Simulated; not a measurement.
Timings for As3H3: PBE, PBE0 and more

As3H3 has 6 atoms, and is taken here as neutral and with spin multiplicity 3, which need not be its ground state. A run at the PBE0-D4/def2-TZVP level (162 basis functions) finished in 10 s, on 4 threads of an Intel Xeon Platinum 8259CL (Cascade Lake). Every run below took under a minute.

Neighbour distances: As–As 2.47 to 2.49 Å, As–H 1.54 to 1.55 Å. Single points, computed with an electronic-structure code. Settings: def2-TZVP (162 functions); unrestricted; no search from other starts. Each one ran with 4 threads of an Intel Xeon Platinum 8259CL (Cascade Lake).

Method     Energy (hartree)  Wall time  Notes
PBE-D4     −6708.32783       5.5 s      started from an earlier run
r²SCAN-D4  −6709.30223       7.5 s      started from an earlier run
PBE0-D4    −6708.51668       10 s

No ratio to PBE-D4 is drawn for r²SCAN-D4 or PBE0-D4, because of different settings or a start from an earlier run.

The PBE0-D4 run was launched with:
    dft run in.yaml --threads 4 --pin off --events-out ev --progress --plain --max-ram 3916MiB

Times are wall-clock times, each measured once on a shared host, where other jobs can slow it. The times of the program are those of a development build of December 2026. The results hold for the settings shown, and need not be converged.
